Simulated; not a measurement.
# BaBrF at 2 levels of theory: results, times and hardware

The system is a periodic cell of composition BaBrF. A relaxation of the atoms at the r²SCAN level (24 atoms, 2×2×2 k mesh) took 49 s, on 8 threads of an Arm Neoverse V2.

Starting cell: 24 atoms, space group P1, edges of 9.052, 9.052 and 9.836 Å, angles of 117.4°, 117.4° and 90°, 25.50 Å³ per atom. Relaxation of the atoms, computed with an electronic-structure code. Settings: plane waves to 500 eV with PAW; a 2×2×2 k mesh; no spin polarisation. r²SCAN took 49 s on 8 threads of an Arm Neoverse V2. Result: gap 5.41 eV.

Starting cell: 24 atoms, space group P1, edges of 9.083, 9.083 and 9.949 Å, angles of 117.2°, 117.2° and 90°, 26.12 Å³ per atom. Relaxation of the atoms, computed with an electronic-structure code. Settings: plane waves to 420 eV with PAW; a 2×2×2 k mesh; no spin polarisation. PBE took 25 s on 8 threads of an Arm Neoverse V1. Result: gap 4.87 eV.

The r²SCAN run was launched with `dft run input.yaml --threads 8 --pin off --max-ram 16384MiB --backend cpu --events-out ev --progress --plain --runs-dir out`.

Times are wall-clock times, each measured once on a shared host, where other jobs can slow it. The program was a development build of December 2026, and later builds may differ in speed. Gaps are read on the k mesh, which can miss the band edges. Results belong to these settings; their convergence is not shown here.
